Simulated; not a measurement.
# What PBE and PBE0 cost for C8H20O2Si

C8H20O2Si has 31 atoms, and is taken here with a charge of −1 and with spin multiplicity 2. A run at the PBE0-D4/def2-TZVP level (467 basis functions) took 6.5 s, on one NVIDIA H100 GPU and 2 threads of an AMD EPYC 7R13 (Zen 3). Every run below took under ten seconds.

Neighbour distances include: Si–O 1.68 to 1.69 Å, Si–C 1.88 to 1.89 Å, C–O 1.42 Å, C–C 1.52 to 1.54 Å. Single points, run with an electronic-structure code. Settings: def2-TZVP (467 functions); unrestricted; no search from other starts; density fitting. Each run used one NVIDIA H100 GPU and 2 threads of an AMD EPYC 7R13 (Zen 3).

| Method | Energy (hartree) | Wall time | Notes |
| --- | --- | --- | --- |
| PBE-D4 | −756.32779 | 4.9 s | started from an earlier run |
| CAM-B3LYP-D4 | −756.84520 | 7.0 s | started from an earlier run |
| PBE0-D4 | −756.40050 | 6.5 s |  |

No ratio to PBE-D4 is drawn for CAM-B3LYP-D4 or PBE0-D4, because of different settings or a start from an earlier run. The highest filled level lies above zero in at least one run, where the extra charge is then held only by the finite basis.

The PBE0-D4 run was launched with `dft run in.yaml --threads 2 --pin off --events-out ev --progress --plain --max-ram 31744MiB --backend cuda --devices 0, --max-vram 18GiB`.

Each time is the wall time of a single run on a shared host, where other jobs can slow it. Other jobs may have used the GPU too. The program was a development build of December 2026, and later builds may differ in speed. Results belong to these settings; their convergence is not shown here.
